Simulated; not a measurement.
# What r²SCAN and CCSD(T) cost for C7H4BN

C7H4BN (SMILES C#CB1C=CC=C1C#N) has 13 atoms, and is taken here as neutral and with spin multiplicity 1. A run at the CCSD(T)/def2-SVP level (146 basis functions) took 1.8 min, on 2 threads of an Intel Xeon at 2.5 GHz (Skylake/Cascade Lake). Every run below took under five minutes.

Neighbour distances: C–N 1.16 Å, C–C 1.22 to 1.49 Å, B–C 1.51 to 1.60 Å, C–H 1.08 to 1.09 Å. Single points, run with an electronic-structure code. Each run used 2 threads of an Intel Xeon at 2.5 GHz (Skylake/Cascade Lake).

| Method | Basis | Energy (hartree) | Correlation energy (hartree) | HOMO–LUMO gap (eV) | Dipole (D) | Wall time | Notes |
| --- | --- | --- | --- | --- | --- | --- | --- |
| PBE0 | def2-SVPD (212 functions) | −347.96514 | – | 3.36 | 4.56 | 17 s | also forces |
| MP2 | def2-TZVPP (335 functions) | −347.89450 | −1.32928 | – | – | 54 s | 9 frozen orbitals |
| CCSD(T) | def2-SVP (146 functions) | −347.37847 | −1.20016 | – | – | 1.8 min | 9 frozen orbitals |

No ratio to PBE0/def2-SVPD is drawn for MP2/def2-TZVPP or CCSD(T)/def2-SVP, since the runs differ in settings.

Another geometry was used too. Neighbour distances: C–N 1.15 Å, C–C 1.21 to 1.47 Å, B–C 1.49 to 1.60 Å, C–H 1.05 to 1.08 Å. Single point, computed with an electronic-structure code. Settings: def2-SVP (146 functions); no search from other starts. r²SCAN-D4 took 6.3 s on 2 threads of an Intel Xeon at 2.5 GHz (Skylake/Cascade Lake). Result: energy −348.16262 hartree, HOMO–LUMO gap 1.70 eV.

The CCSD(T)/def2-SVP run was launched with `dft run input.yaml --threads 2 --pin off --max-ram 5220MiB --events-out events.jsonl --progress --plain --runs-dir runs`.

Times are wall-clock times, each measured once on a shared host, where other jobs can slow it. The times of the program are those of a development build of December 2026. Unless noted, its times include a search for a lower state from other starts. The results hold for the settings shown, and need not be converged.
